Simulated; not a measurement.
Timings for Si2PH2F: HF and r²SCAN

Si2PH2F (SMILES F[SiH]=[Si]=P) has 6 atoms, and is taken here as neutral and with spin multiplicity 1. A run at the r²SCAN-D4/def2-SVP level (78 basis functions) needed 1.8 s, on 1 thread of an Intel Xeon at 2.7 GHz.

Neighbour distances include: Si–P 2.15 Å, Si–Si 2.26 Å, Si–F 1.62 Å, P–H 1.39 Å. Single points, computed with an electronic-structure code. Hardware for each run: 1 thread of an Intel Xeon at 2.7 GHz.

Method     Basis                    Energy (hartree)  HOMO–LUMO gap (eV)  Wall time  Notes
r²SCAN-D4  def2-SVP (78 functions)  −1020.85105       1.03                1.8 s      no search from other starts
HF         STO-3G (34 functions)    −1007.15945       –                   0.29 s

No ratio is drawn from the two times, since the runs differ in settings.

The r²SCAN-D4/def2-SVP run was launched with:
    dft run input.yaml --threads 1 --pin off --max-ram 2610MiB --events-out events.jsonl --progress --plain --runs-dir runs

Each time is the wall time of a single run on a shared host, where other jobs can slow it. The program was a development build of December 2026, and later builds may differ in speed. Unless noted, its times include a search for a lower state from other starts. The results hold for the settings shown, and need not be converged.
